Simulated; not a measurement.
# C6H18GaP: results and run times by method

C6H18GaP has 26 atoms, and is taken here as neutral and with spin multiplicity 3, which need not be its ground state. A run at the PBE0-D4/def2-TZVP level (379 basis functions) took 2.3 min, on 4 threads of an Intel Xeon Platinum 8488C (Sapphire Rapids). Every run below took under five minutes.

Neighbour distances include: Ga–P 2.63 Å, Ga–C 2.00 Å, C–C 1.53 Å, P–H 1.42 Å. Single points, computed with an electronic-structure code. Settings: def2-TZVP (379 functions); unrestricted; no search from other starts. Each one ran with 4 threads of an Intel Xeon Platinum 8488C (Sapphire Rapids).

| Method | Energy (hartree) | Wall time | Notes |
| --- | --- | --- | --- |
| PBE-D4 | −2504.79085 | 28 s | started from an earlier run |
| r²SCAN-D4 | −2505.38174 | 56 s | started from an earlier run |
| PBE0-D4 | −2504.89259 | 2.3 min |  |

No ratio to PBE-D4 is drawn for r²SCAN-D4 or PBE0-D4, because of different settings or a start from an earlier run.

The PBE0-D4 run was launched with `dft run in.yaml --threads 4 --pin off --events-out ev --progress --plain --max-ram 6963MiB`.

Times are wall-clock times, each measured once on a host shared with other jobs, which makes it rough. The program was a development build of December 2026, and later builds may differ in speed. Results belong to these settings; their convergence is not shown here.
